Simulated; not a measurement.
# The cost of calculations on LaTe3

The system is a crystal of composition LaTe3. A relaxation of cell and atoms at the r²SCAN level (8 atoms, 8×8×8 k mesh) needed 18 min, on 4 threads of an Intel Xeon at 2.5 GHz (Skylake/Cascade Lake).

Starting cell: 8 atoms, space group Cmcm, edges of 13.765, 13.765 and 4.431 Å, angles of 90°, 90° and 161.5°, 33.32 Å³ per atom. Relaxations of cell and atoms, run with an electronic-structure code. Settings: no spin polarisation.

| Method | Basis | k mesh | Relaxed volume (Å³/atom) | Gap (eV) | Wall time | Hardware |
| --- | --- | --- | --- | --- | --- | --- |
| PBE | PAW, 420 eV | 8×8×8 | 34.34 | none | 11 min | 1 thread, Arm Neoverse V2 |
| PBEsol-D3(BJ) | PAW, 420 eV | 12×12×12 | 29.35 | none | 31 min | 2 threads, virtual AMD Turin (Zen 5) |
| r²SCAN | PAW, 500 eV | 8×8×8 | 33.35 | none | 18 min | 4 threads, Intel Xeon at 2.5 GHz (Skylake/Cascade Lake) |

No ratio to PBE is drawn for r²SCAN, since the runs differ in hardware and settings.

The r²SCAN run was launched with `dft run input.yaml --threads 4 --pin off --max-ram 10240MiB --backend cpu --events-out ev --progress --plain --runs-dir out`.

Times are wall-clock times, each measured once on a host shared with other jobs, which makes it rough. The program was a development build of December 2026, and later builds may differ in speed. Results belong to these settings; their convergence is not shown here.
